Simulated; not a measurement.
# How long does PBE0 take for Cs3H3?

Cs3H3 has 6 atoms, and is taken here as neutral and with spin multiplicity 1. A run at the PBE0-D4/def2-TZVPD level (123 basis functions) took 8.0 s, on 4 threads of an Arm Neoverse V2. Every run below took under ten seconds.

Neighbour distances: Cs–Cs 4.83 to 5.08 Å, Cs–H 2.86 to 3.29 Å, H–H 0.76 Å. Single points, run with an electronic-structure code. Settings: def2-TZVPD (123 functions); core potential. Hardware for each run: 4 threads of an Arm Neoverse V2.

| Method | Energy (hartree) | HOMO–LUMO gap (eV) | Wall time | Notes |
| --- | --- | --- | --- | --- |
| PBE-D4 | −62.22482 | 0.25 | 1.9 s | no search from other starts; started from an earlier run |
| r²SCAN-D4 | −62.22415 | 0.34 | 4.5 s | no search from other starts; started from an earlier run |
| PBE0-D4 | −62.20022 | 0.82 | 8.0 s |  |

No ratio to PBE-D4 is drawn for r²SCAN-D4 or PBE0-D4, because of different settings or a start from an earlier run.

The PBE0-D4 run was launched with `dft run in.yaml --threads 4 --pin off --events-out ev --progress --plain --max-ram 3916MiB`.

Times are wall-clock times, each measured once on a shared host, where other jobs can slow it. The program was a development build of December 2026, and later builds may differ in speed. Unless noted, its times include a search for a lower state from other starts. The results hold for the settings shown, and need not be converged.
